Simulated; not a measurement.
# How long does r²SCAN take for TaH3?

The system is a crystal of composition TaH3. A run at the r²SCAN level (8 atoms, 6×6×10 k mesh) finished in 6.3 s, on 1 thread of an Intel Xeon Platinum 8488C (Sapphire Rapids). Every run below took under five minutes.

Cell: 8 atoms, space group P6_3/m, edges of 4.967, 4.967 and 2.867 Å, angles of 90°, 90° and 120°, 7.65 Å³ per atom. Single points with forces and stress, run with an electronic-structure code. Settings: a 6×6×10 k mesh; no spin polarisation. Each run used 1 thread of an Intel Xeon Platinum 8488C (Sapphire Rapids).
- PBE (plane waves to 420 eV with PAW; also bands on a path, DOS, Bader charges, populations and fields on a grid): 1.9 min; no gap, pressure 0.0 GPa, largest force 0.000 eV/Å
- r²SCAN (plane waves to 500 eV with PAW): 6.3 s; no gap, pressure −2.8 GPa, largest force 0.111 eV/Å

No ratio is drawn from the two times, since the runs differ in settings.

The r²SCAN run was launched with `dft run input.yaml --threads 1 --pin off --max-ram 2560MiB --backend cpu --events-out ev --progress --plain --runs-dir out`.

Times are wall-clock times, each measured once on a shared host, where other jobs can slow it. The program was a development build of December 2026, and later builds may differ in speed. Results belong to these settings; their convergence is not shown here.
